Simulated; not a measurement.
# What PBE and CCSD(T) cost for CHLiN

CHLiN has 4 atoms, and is taken here as neutral and with spin multiplicity 2. A run at the CCSD(T)/def2-TZVPP level (95 basis functions) took 6.0 s, on 2 threads of an AMD EPYC 7B13 (Zen 3). Every run below took under ten seconds.

Neighbour distances: C–N 1.21 Å, Li–N 1.85 Å, Li–C 1.97 Å, C–H 1.10 Å. Single points, computed with an electronic-structure code. Settings: def2-TZVPP (95 functions); unrestricted. Each run used 2 threads of an AMD EPYC 7B13 (Zen 3).
- PBE-D4: 1.1 s; energy −100.83468 hartree
- r²SCAN-D4: 1.9 s; energy −100.91110 hartree
- B3LYP-D4: 1.1 s; energy −100.98217 hartree
- PBE0-D4: 0.90 s; energy −100.83632 hartree
- ωB97M-V: 3.2 s; energy −100.92789 hartree
- CCSD(T) (2 frozen orbitals): 6.0 s; energy −100.75861 hartree, correlation energy −0.41429 hartree

No ratio to PBE-D4 is drawn for the higher levels, because of different settings or searches for a lower state.

The CCSD(T) run was launched with `dft run in.yaml --threads 2 --pin off --events-out ev --progress --plain --max-ram 4352MiB`.

Times are wall-clock times, each measured once on a shared host, where other jobs can slow it. The program was a development build of December 2026, and later builds may differ in speed. Unless noted, its times include a search for a lower state from other starts. Results belong to these settings; their convergence is not shown here.
